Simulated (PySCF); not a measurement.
# C5H12N2OSi: results and run times by method

C5H12N2OSi (SMILES CC(=O)NC1CN[SiH2]C1) has 21 atoms, and is taken here as neutral and with spin multiplicity 1. An NMR calculation at the PBE0/pcSseg-1 level (220 basis functions) needed 2.2 min in PySCF, on 1 thread of an AMD EPYC. Every run below took under five minutes.

Neighbour distances include: Si–N 1.75 Å, Si–C 1.89 Å, C–O 1.22 Å, C–N 1.36 to 1.46 Å. NMR calculations, computed with PySCF 2.14.0 (with in-house routines). Settings: pcSseg-1 (220 functions); density fitting. Hardware for each run: 1 thread of an AMD EPYC.

| Method | Mean C shielding (ppm) | Mean H shielding (ppm) | HOMO–LUMO gap (eV) | Wall time | Notes |
| --- | --- | --- | --- | --- | --- |
| PBE | 117.3 | 28.37 | 5.20 | 2.9 min |  |
| PBE0 | 121.8 | 28.54 | 7.48 | 2.2 min | also field gradients and fields on a grid |

No cost ratio is given, since the runs differ in settings.

Times are wall-clock times, each measured once on a host shared with other jobs, which makes it rough. The results hold for the settings shown, and need not be converged.
